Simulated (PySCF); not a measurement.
# C5H6F2 at 5 levels of theory: results, times and hardware

C5H6F2 (SMILES C=CC(F)=C(C)F) has 13 atoms, and is taken here as neutral and with spin multiplicity 1. An NMR calculation at the BHandHLYP/pcSseg-1 level (149 basis functions) took 15 s in PySCF, on 1 thread of an Arm Neoverse V1. Every run below took under a minute.

Neighbour distances: C–F 1.33 to 1.34 Å, C–C 1.34 to 1.48 Å, C–H 1.09 to 1.10 Å. NMR calculations, run with PySCF 2.14.0 (with in-house routines). Settings: pcSseg-1 (149 functions); density fitting. Each one ran with 1 thread of an Arm Neoverse V1.

| Method | Mean C shielding (ppm) | Mean H shielding (ppm) | HOMO–LUMO gap (eV) | Wall time |
| --- | --- | --- | --- | --- |
| BLYP | 61.8 | 27.57 | 3.66 | 22 s |
| OPBE | 77.2 | 27.37 | 3.70 | 24 s |
| BHandHLYP | 69.1 | 27.53 | 7.60 | 15 s |
| WP04 | 57.2 | 27.81 | 4.69 | 17 s |
| ωB97X-D | 69.9 | 27.48 | 9.09 | 22 s |

On like hardware and at like settings, ωB97X-D took about as long as BLYP.

Times are wall-clock times, each measured once on a shared host, where other jobs can slow it. The results hold for the settings shown, and need not be converged.
